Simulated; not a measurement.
# How long does MP2 take for C2NSi?

C2NSi (SMILES [C-]#[N+]C#[Si]) has 4 atoms, and is taken here as neutral and with spin multiplicity 2. A run at the MP2/def2-TZVPP level (135 basis functions) needed 20 s, on 1 thread of an Intel Xeon 6975P-C (Granite Rapids).

Neighbour distances: Si–C 1.70 Å, C–N 1.20 to 1.29 Å. Single points, computed with an electronic-structure code. Settings: unrestricted. Each run used 1 thread of an Intel Xeon 6975P-C (Granite Rapids).
- PBE0 (def2-TZVPD, 154 functions; also forces): 5.4 s; energy −420.05372 hartree, dipole 2.92 D
- MP2 (def2-TZVPP, 135 functions; 8 frozen orbitals): 20 s; energy −419.52868 hartree, correlation energy −0.50560 hartree
- CCSD(T) (def2-SVP, 60 functions; 8 frozen orbitals): 4.8 s; energy −419.25847 hartree, correlation energy −0.48656 hartree

No ratio to PBE0/def2-TZVPD is drawn for MP2/def2-TZVPP or CCSD(T)/def2-SVP, since the runs differ in settings. ⟨S²⟩ of the unrestricted determinant reaches 1.30, against 0.75 for a pure spin state. The T1 diagnostic reaches 0.064, so coupled cluster is less dependable here than usual.

Another geometry was used too. Neighbour distances: Si–C 1.74 Å, C–N 1.20 to 1.26 Å. Single point, computed with an electronic-structure code. Settings: def2-SVP (60 functions); unrestricted; no search from other starts. r²SCAN-D4 took 4.2 s on 1 thread of an Intel Xeon 6975P-C (Granite Rapids). Result: energy −419.98570 hartree.

The MP2/def2-TZVPP run was launched with `dft run input.yaml --threads 1 --pin off --max-ram 2610MiB --events-out events.jsonl --progress --plain --runs-dir runs`.

Times are wall-clock times, each measured once on a shared host, where other jobs can slow it. The program was a development build of December 2026, and later builds may differ in speed. Unless noted, its times include a search for a lower state from other starts. The results hold for the settings shown, and need not be converged.
